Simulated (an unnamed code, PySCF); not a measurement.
SiBr3F at 13 levels of theory: results, times and hardware

SiBr3F (SMILES F[Si](Br)(Br)Br) has 5 atoms, and is taken here as neutral and with spin multiplicity 1. A run at the CCSD(T)/def2-TZVPP level (217 basis functions) took 3.8 min in the unnamed code, on 4 threads of an Arm Neoverse V2.

Neighbour distances: Si–Br 2.18 Å, Si–F 1.58 Å. Single points, computed with the unnamed code. Each run used 4 threads of an Arm Neoverse V2.

Method        Basis                       Energy (hartree)  Correlation energy (hartree)  HOMO–LUMO gap (eV)  Dipole (D)  Wall time  Notes
LDA           def2-TZVPP (217 functions)  −8099.62966       –                             5.23                –           1.2 s
BLYP-D4       def2-TZVPP (217 functions)  −8112.15554       –                             5.25                –           1.9 s
B97M-V        def2-TZVPP (217 functions)  −8110.57918       –                             6.19                –           8.5 s
r²SCAN-D4     def2-TZVPP (217 functions)  −8111.97221       –                             6.00                0.60        5.5 s      also forces
CAM-B3LYP-D4  def2-TZVPP (217 functions)  −8112.44318       –                             9.90                –           5.5 s
HSE06-D4      def2-TZVPP (217 functions)  −8110.97982       –                             6.77                –           4.6 s
PBE0-D4       def2-TZVPP (217 functions)  −8110.97669       –                             7.54                –           4.3 s
PBE-QIDH      def2-TZVPP (217 functions)  −8109.95078       –                             –                   –           7.0 s      33 frozen orbitals
MP2           def2-QZVPP (394 functions)  −8108.23180       −2.17183                      –                   –           21 s       33 frozen orbitals
RPA@PBE       def2-TZVPP (217 functions)  −8107.56970       −1.74671                      –                   –           5.5 s      33 frozen orbitals
CCSD(T)       def2-TZVPP (217 functions)  −8107.13260       −1.23469                      –                   –           3.8 min    33 frozen orbitals

On like hardware and at like settings, PBE-QIDH/def2-TZVPP took about 5.8 times as long as LDA/def2-TZVPP, RPA@PBE/def2-TZVPP about 4.6 times and CCSD(T)/def2-TZVPP about 190 times. No ratio to LDA/def2-TZVPP is drawn for r²SCAN-D4/def2-TZVPP or MP2/def2-QZVPP, since the runs differ in settings.

Neighbour distances: Si–Br 2.18 Å, Si–F 1.58 Å. Single points, run with PySCF 2.14.0. Settings: def2-TZVPP (217 functions); density fitting. Hardware for each run: 2 threads of an Intel Xeon 6975P-C (Granite Rapids).

Method     Energy (hartree)  Correlation energy (hartree)  HOMO–LUMO gap (eV)  Dipole (D)  Notes
PBE-D4     −8110.68276       –                             5.34                0.62
r²SCAN-D4  −8111.97187       –                             6.00                0.60
PBE0-D4    −8110.97680       –                             7.54                0.66
B2PLYP     −8110.65210       –                             –                   –           48 frozen orbitals
MP2        −8106.73694       −0.83927                      –                   –           48 frozen orbitals
CCSD(T)    −8106.81175       −0.91408                      –                   –           48 frozen orbitals

MP2 gives 92 % of the correlation energy of CCSD(T).

The CCSD(T)/def2-TZVPP (unnamed code) run was launched with:
    dft run in.yaml --threads 4 --pin off --events-out ev --progress --plain --max-ram 11315MiB

Each time is the wall time of a single run on a shared host, where other jobs can slow it. The unnamed code was a development build of December 2026, and later builds may differ in speed. Unless noted, its times include a search for a lower state from other starts. Results belong to these settings; their convergence is not shown here.
